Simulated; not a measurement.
# C4H8B2O: results and run times by method

C4H8B2O (SMILES BOB(C)C#CC) has 15 atoms, and is taken here as neutral and with spin multiplicity 1. A run at the CCSD(T)/def2-SVP level (138 basis functions) finished in 28 s, on 4 threads of an Arm Neoverse V1.

Neighbour distances include: B–O 1.33 to 1.35 Å, C–C 1.22 to 1.46 Å, B–C 1.53 to 1.58 Å, C–H 1.10 Å. Single points, computed with an electronic-structure code. Each run used 4 threads of an Arm Neoverse V1.

| Method | Basis | Energy (hartree) | Correlation energy (hartree) | HOMO–LUMO gap (eV) | Dipole (D) | Wall time | Notes |
| --- | --- | --- | --- | --- | --- | --- | --- |
| PBE0 | def2-SVPD (207 functions) | −281.65698 | – | 6.74 | 1.87 | 5.7 s | also forces |
| MP2 | def2-TZVPP (329 functions) | −281.59227 | −1.07184 | – | – | 10 s | 7 frozen orbitals |
| CCSD(T) | def2-SVP (138 functions) | −281.17600 | −0.96910 | – | – | 28 s | 7 frozen orbitals |

No ratio to PBE0/def2-SVPD is drawn for MP2/def2-TZVPP or CCSD(T)/def2-SVP, since the runs differ in settings.

Another geometry was used too. Neighbour distances include: B–O 1.29 to 1.31 Å, C–C 1.21 to 1.45 Å, B–C 1.53 to 1.60 Å, C–H 1.09 Å. Single point, computed with an electronic-structure code. Settings: def2-SVP (138 functions); no search from other starts. r²SCAN-D4 took 1.9 s on 4 threads of an Arm Neoverse V1. Result: energy −281.81407 hartree.

The CCSD(T)/def2-SVP run was launched with `dft run input.yaml --threads 4 --pin off --max-ram 7830MiB --events-out events.jsonl --progress --plain --runs-dir runs`.

Times are wall-clock times, each measured once on a host shared with other jobs, which makes it rough. The program was a development build of December 2026, and later builds may differ in speed. Unless noted, its times include a search for a lower state from other starts. Results belong to these settings; their convergence is not shown here.
